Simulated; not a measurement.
# The cost of calculations on InSnH4F

InSnH4F has 7 atoms, and is taken here as neutral and with spin multiplicity 1. A run at the r²SCAN-D4/def2-SVP level (86 basis functions) needed 0.94 s, on 2 threads of an Intel Xeon 6975P-C (Granite Rapids). Every run below took under ten seconds.

Neighbour distances: In–F 2.07 Å, Sn–H 1.84 Å. No bond of normal length joins InF, SnH2, H and H, which come within 0.83 Å. Single points, computed with an electronic-structure code. Hardware for each run: 2 threads of an Intel Xeon 6975P-C (Granite Rapids).
- r²SCAN-D4 (def2-SVP, 86 functions; no search from other starts; core potential): 0.94 s; energy −506.66964 hartree, HOMO–LUMO gap 2.31 eV
- HF (STO-3G, 63 functions): 0.56 s; energy −11746.33582 hartree

No ratio is drawn from the two times, since the runs differ in settings.

The r²SCAN-D4/def2-SVP run was launched with `dft run input.yaml --threads 2 --pin off --max-ram 4350MiB --events-out events.jsonl --progress --plain --runs-dir runs`.

Times are wall-clock times, each measured once on a host shared with other jobs, which makes it rough. The times of the program are those of a development build of December 2026. Unless noted, its times include a search for a lower state from other starts. The results hold for the settings shown, and need not be converged.
